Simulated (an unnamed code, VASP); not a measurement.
# What PBE and G₀W₀@PBE cost for BiOCl

The system is a crystal of composition BiOCl. A run at the G₀W₀@PBE level (6 atoms, 4×4×2 k mesh) finished in 16 s in the unnamed code, on one NVIDIA H100 GPU and 2 threads of an AMD EPYC 7R13 (Zen 3).

Cell: 6 atoms, space group P4/nmm, edges of 3.886, 3.886 and 7.349 Å, angles of 90°, 18.49 Å³ per atom. Single points, computed with the unnamed code. Settings: no spin polarisation.

| Method | Basis | k mesh | Gap (eV) | Pressure (GPa) | Largest force (eV/Å) | Wall time | Hardware | Notes |
| --- | --- | --- | --- | --- | --- | --- | --- | --- |
| PBE | PAW, 420 eV | 6×6×4 | 2.68 | 4.2 | 0.337 | 5.7 s | 2 threads, AMD EPYC 7R13 (Zen 3) | also forces, stress, bands on a path and fields on a grid |
| r²SCAN | PAW, 500 eV | 6×6×4 | 3.09 | 1.3 | 0.039 | 8.6 s | 2 threads, AMD EPYC 7R13 (Zen 3) | also forces, stress, bands on a path and fields on a grid |
| HSE06 | PAW, 420 eV | 4×4×4 | 3.70 | 0.4 | 0.247 | 35 s | 1 × NVIDIA H100 + 2 threads, AMD EPYC 7R13 (Zen 3) | also forces, stress and bands on a path |
| PBE0 | PAW, 420 eV | 4×4×4 | 4.39 | 0.4 | 0.246 | 34 s | 1 × NVIDIA H100 + 2 threads, AMD EPYC 7R13 (Zen 3) | also forces, stress and bands on a path |
| PBE0 | PAW, 420 eV | 6×6×4 | 4.34 | 0.4 | 0.249 | 3.0 min | 1 × NVIDIA H100 + 2 threads, AMD EPYC 7R13 (Zen 3) | also forces, stress and bands on a path |
| G₀W₀@HSE06 | PAW, 420 eV | 4×4×2 | 4.03 | – | – | 31 s | 1 × NVIDIA H100 + 2 threads, AMD EPYC 7R13 (Zen 3) | 251 empty bands; screening to 100 eV; contour deformation |
| G₀W₀@PBE | PAW, 420 eV | 4×4×2 | 3.69 | – | – | 16 s | 1 × NVIDIA H100 + 2 threads, AMD EPYC 7R13 (Zen 3) | 558 empty bands; screening to 170 eV; contour deformation |

No ratio to PBE is drawn for the higher levels, since the runs differ in hardware or settings. The gap is 1.66 eV wider with PBE0 (6×6×4 mesh) than with PBE. The 4.03 eV of G₀W₀@HSE06 is a quasiparticle gap; its starting point has 3.70 eV.

The starting cell is the same as above. Relaxations of cell and atoms, run with VASP 6.6.1. Settings: a 6×6×4 k mesh; no spin polarisation.

| Method | Basis | Relaxed volume (Å³/atom) | Gap (eV) |
| --- | --- | --- | --- |
| PBEsol | PAW (Bi_d, Cl, O), 600 eV | 18.42 | 2.57 |
| r²SCAN | PAW (Bi_d, Cl, O), 660 eV | 19.10 | 3.05 |

Each step of the r²SCAN (VASP) run was launched with `mpirun -np 1 vasp_std > vasp.out`.

Each time is the wall time of a single run on a host shared with other jobs, which makes it rough. Other jobs may have used the GPU too. The times of the unnamed code are those of a development build of December 2026. Gaps are read on the k mesh, which can miss the band edges. Results belong to these settings; their convergence is not shown here.
